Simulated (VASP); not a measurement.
# Timings for CsCrCl3: PBE, r²SCAN and more

The system is a crystal of composition CsCrCl3. A run at the r²SCAN level (10 atoms, 6×6×4 k mesh) finished in 36 min in VASP, with 1 MPI rank on an Intel Xeon.

Cell: 10 atoms, space group P6_3mc, edges of 7.256, 7.256 and 6.224 Å, angles of 90°, 90° and 120°, 28.38 Å³ per atom. Single points with forces, stress and populations, run with VASP 6.6.1. Settings: spin-polarised.

| Method | Basis | k mesh | Gap (eV) | Pressure (GPa) | Largest force (eV/Å) | Net moment (μB) | Wall time | Hardware | Notes |
| --- | --- | --- | --- | --- | --- | --- | --- | --- | --- |
| LDA+U | PAW (Cl, Cr_pv, Cs_sv), 500 eV | 3×3×3 | 1.63 | −2.0 | 0.855 | 0.00 | 11 min | 1 MPI rank, Intel Xeon | U = 4 eV on Cr |
| PBE+U | PAW (Cl, Cr_pv, Cs_sv), 500 eV | 3×3×3 | none | 2.2 | 0.942 | 0.00 | 3.7 min | 1 MPI rank, Intel Xeon Platinum 8259CL (Cascade Lake) | U = 6 eV on Cr |
| r²SCAN | PAW (Cl, Cr_pv, Cs_sv), 550 eV | 6×6×4 | none | −0.1 | 0.754 | 8.00 | 36 min | 1 MPI rank, Intel Xeon | also fields on a grid |

No ratio to PBE+U is drawn for r²SCAN, since the runs differ in hardware and settings. The forces show that the atoms are well away from equilibrium. The time of r²SCAN includes a first step with PBE, which took 11 min.

Each step of the r²SCAN run was launched with `mpirun -np 1 vasp_std > vasp.out`.

Times are wall-clock times, each measured once on a shared host, where other jobs can slow it. Gaps are read on the k mesh, which can miss the band edges. Results belong to these settings; their convergence is not shown here.
